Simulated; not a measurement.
How long does MP2 take for CH6AlOSi?

CH6AlOSi has 10 atoms, and is taken here with a charge of −1 and with spin multiplicity 1. A run at the MP2/def2-SVP level (94 basis functions) finished in 1.3 s, on 1 thread of an Arm Neoverse V2.

Neighbour distances include: Si–O 1.61 Å, Al–O 1.83 Å, Al–C 2.06 Å, Si–H 1.51 Å. Single points, run with an electronic-structure code. Settings: def2-SVP (94 functions). Each one ran with 1 thread of an Arm Neoverse V2.

Method  Energy (hartree)  Correlation energy (hartree)  Wall time  Notes
PBE     −648.25382        –                             2.4 s
HF      −646.88912        –                             0.86 s
B3LYP   −648.73856        –                             2.8 s
MP2     −647.38907        −0.49994                      1.3 s      12 frozen orbitals

At the same numerical settings on the same kind of machine, B3LYP took about 1.2 times as long as PBE, and MP2 about 0.53 times. A ratio under one can come from fewer iterations or a quieter host.

The MP2 run was launched with:
    dft run molecule.yaml --threads 1 --pin off --max-ram 3480MiB --events-out events.jsonl --progress --plain --runs-dir runs

Each time is the wall time of a single run on a shared host, where other jobs can slow it. The program was a development build of December 2026, and later builds may differ in speed. Unless noted, its times include a search for a lower state from other starts. The results hold for the settings shown, and need not be converged.
